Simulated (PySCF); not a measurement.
# The cost of calculations on C6H7BF2

C6H7BF2 (SMILES C=CC1=C(B(F)F)CC1) has 16 atoms, and is taken here as neutral and with spin multiplicity 1. A TDDFT calculation at the PBE0/def2-SVPD level (242 basis functions) took 49 s in PySCF, on 1 thread of an Arm Neoverse V2.

Neighbour distances: B–F 1.32 to 1.33 Å, C–C 1.33 to 1.55 Å, B–C 1.53 Å, C–H 1.08 to 1.09 Å. TDDFT calculations with polarisability, computed with PySCF 2.14.0 (with in-house routines). Settings: density fitting. Hardware for each run: 1 thread of an Arm Neoverse V2.
- BHandHLYP (6-31G, 95 functions; 3 singlets and 5 triplets; Tamm–Dancoff): 10 s; lowest singlet excitation 5.59 eV, HOMO–LUMO gap 6.94 eV
- PBE0 (def2-SVPD, 242 functions; 6 singlets and 2 triplets): 49 s; lowest singlet excitation 4.85 eV, HOMO–LUMO gap 5.08 eV

No cost ratio is given, since the runs differ in settings.

Times are wall-clock times, each measured once on a host shared with other jobs, which makes it rough. The results hold for the settings shown, and need not be converged.
